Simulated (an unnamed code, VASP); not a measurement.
# BeCl2 at 8 levels of theory: results, times and hardware

The system is a crystal of composition BeCl2. A run at the G₀W₀@PBE level (3 atoms, 6×6×6 k mesh) needed 23 s in the unnamed code, on one NVIDIA H100 GPU and 2 threads of an AMD EPYC 7R13 (Zen 3).

Cell: 3 atoms, space group Fm-3m, edges of 4.234 Å, angles of 60°, 17.89 Å³ per atom. Single points, run with the unnamed code. Settings: a 6×6×6 k mesh; no spin polarisation.

| Method | Basis | Gap (eV) | Pressure (GPa) | Wall time | Hardware | Notes |
| --- | --- | --- | --- | --- | --- | --- |
| PBE | PAW, 420 eV | 1.86 | 0.3 | 0.62 s | 4 threads, Arm Neoverse N1 | also forces and stress |
| r²SCAN | PAW, 500 eV | 2.55 | 0.0 | 0.68 s | 4 threads, Arm Neoverse V2 | also forces and stress |
| HSE06 | PAW, 420 eV | 2.96 | −1.0 | 49 s | 2 threads, Arm Neoverse V1 | also forces, stress, bands on a path and fields on a grid |
| PBE0 | PAW, 420 eV | 3.67 | −1.0 | 49 s | 2 threads, Arm Neoverse V1 | also forces, stress, bands on a path and fields on a grid |
| G₀W₀@HSE06 | PAW, 420 eV | 3.73 | – | 41 s | 1 × NVIDIA H100 + 2 threads, AMD EPYC 7R13 (Zen 3) | 294 empty bands; screening to 180 eV; contour deformation |
| G₀W₀@PBE | PAW, 420 eV | 3.29 | – | 23 s | 1 × NVIDIA H100 + 2 threads, AMD EPYC 7R13 (Zen 3) | 571 empty bands; screening to 260 eV; contour deformation |
| G₀W₀@PBE0 | PAW, 420 eV | 3.94 | – | 24 s | 1 × NVIDIA H100 + 2 threads, AMD EPYC 7R13 (Zen 3) | 294 empty bands; screening to 180 eV; contour deformation |

No ratio to PBE is drawn for the higher levels, since the runs differ in hardware and settings. From PBE to HSE06 the gap goes from 1.86 to 2.96 eV. The 3.73 eV of G₀W₀@HSE06 is a quasiparticle gap; its starting point has 2.96 eV.

The starting cell is the same as above. Relaxation of cell and atoms, computed with VASP 6.6.1. Settings: plane waves to 600 eV with PAW (Be, Cl); a 4×4×4 k mesh; no spin polarisation. HSE06 result: relaxed volume 17.58 Å³/atom, gap 3.03 eV.

HSE06 includes a first relaxation with PBE.

Starting cell: 3 atoms, space group Fm-3m, edges of 4.240 Å, angles of 60°, 17.97 Å³ per atom. Relaxations of cell and atoms, computed with the unnamed code. Settings: a 6×6×6 k mesh; no spin polarisation. Each one ran with 2 threads of an Arm Neoverse V1.

| Method | Basis | Relaxed volume (Å³/atom) | Gap (eV) | Wall time | Notes |
| --- | --- | --- | --- | --- | --- |
| PBEsol | PAW, 420 eV | 17.29 | 1.90 | 2.2 s | also fields on a grid |
| r²SCAN | PAW, 500 eV | 17.89 | 2.55 | 4.8 s |  |

No ratio is drawn from the two times, since the runs differ in settings.

The r²SCAN (relaxation) run was launched with `dft run input.yaml --threads 2 --pin off --max-ram 2211MiB --backend cpu --events-out ev --progress --plain --runs-dir out`.

Times are wall-clock times, each measured once on a host shared with other jobs, which makes it rough. Other jobs may have used the GPU too. The times of the unnamed code are those of a development build of December 2026. Gaps are read on the k mesh, which can miss the band edges. Results belong to these settings; their convergence is not shown here.
